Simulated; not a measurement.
Timings for BPH2O2: HF and r²SCAN

BPH2O2 (SMILES BOP=O) has 6 atoms, and is taken here as neutral and with spin multiplicity 1. A run at the r²SCAN-D4/def2-SVP level (70 basis functions) needed 0.95 s, on 2 threads of an Arm Neoverse V2. Every run below took under ten seconds.

Neighbour distances: P–O 1.45 to 1.61 Å, B–O 1.32 Å, B–H 1.17 to 1.18 Å. Single points, computed with an electronic-structure code. Each one ran with 2 threads of an Arm Neoverse V2.

Method     Basis                    Energy (hartree)  Wall time  Notes
r²SCAN-D4  def2-SVP (70 functions)  −517.52930        0.95 s     no search from other starts
HF         STO-3G (26 functions)    −510.11781        0.08 s

No cost ratio is given, since the runs differ in settings.

The r²SCAN-D4/def2-SVP run was launched with:
    dft run input.yaml --threads 2 --pin off --max-ram 4350MiB --events-out events.jsonl --progress --plain --runs-dir runs

Times are wall-clock times, each measured once on a host shared with other jobs, which makes it rough. The program was a development build of December 2026, and later builds may differ in speed. Unless noted, its times include a search for a lower state from other starts. The results hold for the settings shown, and need not be converged.
